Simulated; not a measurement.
# What HF and r²SCAN cost for GeSiH6O

GeSiH6O has 9 atoms, and is taken here as neutral and with spin multiplicity 1. A run at the r²SCAN-D4/def2-SVP level (94 basis functions) finished in 4.2 s, on 1 thread of an AMD EPYC (Zen 3). Every run below took under ten seconds.

Neighbour distances: Ge–O 1.76 Å, Si–O 1.62 Å, Ge–H 1.70 Å, Si–H 1.46 Å. No bond of normal length joins GeSiH4O, H and H, which come within 0.80 Å. Single points, computed with an electronic-structure code. Each run used 1 thread of an AMD EPYC (Zen 3).
- r²SCAN-D4 (def2-SVP, 94 functions; no search from other starts): 4.2 s; energy −2444.81399 hartree, HOMO–LUMO gap 2.63 eV
- HF (STO-3G, 38 functions): 0.55 s; energy −2414.59945 hartree

No cost ratio is given, since the runs differ in settings.

The r²SCAN-D4/def2-SVP run was launched with `dft run input.yaml --threads 1 --pin off --max-ram 2610MiB --events-out events.jsonl --progress --plain --runs-dir runs`.

Times are wall-clock times, each measured once on a shared host, where other jobs can slow it. The program was a development build of December 2026, and later builds may differ in speed. Unless noted, its times include a search for a lower state from other starts. Results belong to these settings; their convergence is not shown here.
